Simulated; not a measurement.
The cost of calculations on CH9FSi3

CH9FSi3 (SMILES C[SiH2][SiH](F)[SiH3]) has 14 atoms, and is taken here as neutral and with spin multiplicity 1. A run at the CCSD(T)/def2-TZVPP level (314 basis functions) needed 3.6 s, on one NVIDIA H100 GPU and 2 threads of an AMD EPYC 7R13 (Zen 3).

Neighbour distances include: Si–Si 2.34 to 2.35 Å, Si–F 1.62 Å, Si–C 1.88 Å, Si–H 1.49 Å. Single points, run with an electronic-structure code. Hardware for each run: one NVIDIA H100 GPU and 2 threads of an AMD EPYC 7R13 (Zen 3).

Method     Basis                       Energy (hartree)  Correlation energy (hartree)  HOMO–LUMO gap (eV)  Dipole (D)  Wall time  Notes
PBE-D4     def2-TZVPP (314 functions)  −1011.38499       –                             4.83                1.32        1.8 s      also forces
r²SCAN-D4  def2-TZVPP (314 functions)  −1011.84509       –                             5.32                1.33        1.9 s      also forces
PBE0-D4    def2-TZVPP (314 functions)  −1011.48434       –                             6.78                –           1.4 s
ωB97M-V    def2-TZVPP (314 functions)  −1011.85573       –                             10.50               1.31        3.2 s      also forces
ωB97X-V    def2-TZVPP (314 functions)  −1011.81081       –                             11.03               –           2.6 s
B2PLYP     def2-TZVPP (314 functions)  −1011.52836       –                             –                   –           2.6 s      17 frozen orbitals
MP2        def2-QZVPP (594 functions)  −1010.40280       −0.86634                      –                   –           3.6 s      17 frozen orbitals
CCSD(T)    def2-TZVPP (314 functions)  −1010.40655       −0.90391                      –                   –           3.6 s      17 frozen orbitals

No ratio to PBE-D4/def2-TZVPP is drawn for the higher levels, because of different settings or a GPU on a shared host.

The CCSD(T)/def2-TZVPP run was launched with:
    dft run in.yaml --threads 2 --pin off --events-out ev --progress --plain --max-ram 22528MiB --backend cuda --devices 0, --max-vram 18GiB

Times are wall-clock times, each measured once on a host shared with other jobs, which makes it rough. Other jobs may have used the GPU too. The times of the program are those of a development build of December 2026. Unless noted, its times include a search for a lower state from other starts. The results hold for the settings shown, and need not be converged.
